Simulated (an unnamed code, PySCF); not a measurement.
# C2H5FO3S: results and run times by method

C2H5FO3S (SMILES O=S(=O)(O)CCF) has 12 atoms, and is taken here as neutral and with spin multiplicity 1. A run at the CCSD(T)/def2-SVP level (127 basis functions) finished in 38 s in the unnamed code, on 2 threads of an Arm Neoverse V1.

Neighbour distances include: S–O 1.46 to 1.65 Å, C–S 1.83 Å, C–F 1.40 Å, C–C 1.51 Å. Single points, run with the unnamed code. Each run used 2 threads of an Arm Neoverse V1.

| Method | Basis | Energy (hartree) | Correlation energy (hartree) | Wall time | Notes |
| --- | --- | --- | --- | --- | --- |
| MP2 | def2-TZVPP (298 functions) | −801.84987 | −1.50326 | 12 s | 11 frozen orbitals |
| CCSD(T) | def2-SVP (127 functions) | −800.89125 | −1.24069 | 38 s | 11 frozen orbitals |

No ratio is drawn from the two times, since the runs differ in settings.

Another geometry was used too. Neighbour distances include: S–O 1.42 to 1.61 Å, C–S 1.80 Å, C–F 1.37 Å, C–C 1.51 Å. NMR calculation with field gradients and fields on a grid, run with PySCF 2.14.0 (with in-house routines). Settings: pcSseg-1 (151 functions); density fitting; PBE0. Result: mean C shielding 116.7 ppm, mean H shielding 27.35 ppm, HOMO–LUMO gap 9.80 eV.

Another geometry was used too. Neighbour distances include: S–O 1.42 to 1.59 Å, C–S 1.82 Å, C–F 1.38 Å, C–C 1.51 Å. Single point, run with the unnamed code. Settings: def2-SVP (127 functions); no search from other starts. r²SCAN-D4 took 3.0 s on 2 threads of an Arm Neoverse V1. Result: energy −802.20152 hartree.

The CCSD(T)/def2-SVP run was launched with `dft run input.yaml --threads 2 --pin off --max-ram 4350MiB --events-out events.jsonl --progress --plain --runs-dir runs`.

Times are wall-clock times, each measured once on a host shared with other jobs, which makes it rough. The times of the unnamed code are those of a development build of December 2026. Unless noted, its times include a search for a lower state from other starts. Results belong to these settings; their convergence is not shown here.
